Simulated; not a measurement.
# What PBE and HSE06 cost for Mg64O63

The system is a supercell of composition Mg64O63 with a charge of +2 per cell. A run at the HSE06 level (127 atoms, 1×1×1 k mesh) took 18 s, on one NVIDIA H100 GPU and 4 threads of an AMD EPYC 7R13 (Zen 3).

Cell: 127 atoms, edges of 12.033 Å, angles of 60°, 9.70 Å³ per atom. Single points with forces, run with an electronic-structure code. Settings: no spin polarisation. Each one ran with one NVIDIA H100 GPU and 4 threads of an AMD EPYC 7R13 (Zen 3).

| Method | Basis | k mesh | Gap (eV) | Largest force (eV/Å) | Wall time |
| --- | --- | --- | --- | --- | --- |
| PBE | PAW (an earlier set), 420 eV | 1×1×1 shifted | 2.65 | 0.025 | 2.7 s |
| r²SCAN | PAW (an earlier set), 500 eV | 1×1×1 | 2.99 | 0.135 | 3.0 s |
| HSE06 | PAW (an earlier set), 420 eV | 1×1×1 | 3.91 | 0.223 | 18 s |

No ratio to PBE is drawn for r²SCAN or HSE06, since the runs differ in settings.

Times are wall-clock times, each measured once on a shared host, where other jobs can slow it. Other jobs may have used the GPU too. The program was a development build of December 2026, and later builds may differ in speed. Gaps lie between the cell's highest filled and lowest empty level on the k mesh. Results belong to these settings; their convergence is not shown here.
